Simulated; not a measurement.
SrCa2S3: results and run times by method

The system is a crystal of composition SrCa2S3. A run at the r²SCAN level (6 atoms, 8×8×8 k mesh) took 17 s, on 2 threads of an Arm Neoverse V2.

Cell: 6 atoms, space group I4/mmm, edges of 9.188 Å, angles of 154.1°, 154.1° and 37°, 24.69 Å³ per atom. Single points with forces, stress and bands on a path, computed with an electronic-structure code. Settings: an 8×8×8 k mesh; no spin polarisation. Hardware for each run: 2 threads of an Arm Neoverse V2.

Method  Basis        Gap (eV)  Pressure (GPa)  Largest force (eV/Å)  Wall time
PBE     PAW, 420 eV  2.41      0.4             0.007                 8.8 s
r²SCAN  PAW, 500 eV  2.84      0.0             0.001                 17 s

No cost ratio is given, since the runs differ in settings.

The r²SCAN run was launched with:
    dft run input.yaml --threads 2 --pin off --max-ram 3686MiB --backend cpu --events-out ev --progress --plain --runs-dir out

Times are wall-clock times, each measured once on a shared host, where other jobs can slow it. The times of the program are those of a development build of December 2026. Gaps are read on the k mesh, which can miss the band edges. The results hold for the settings shown, and need not be converged.
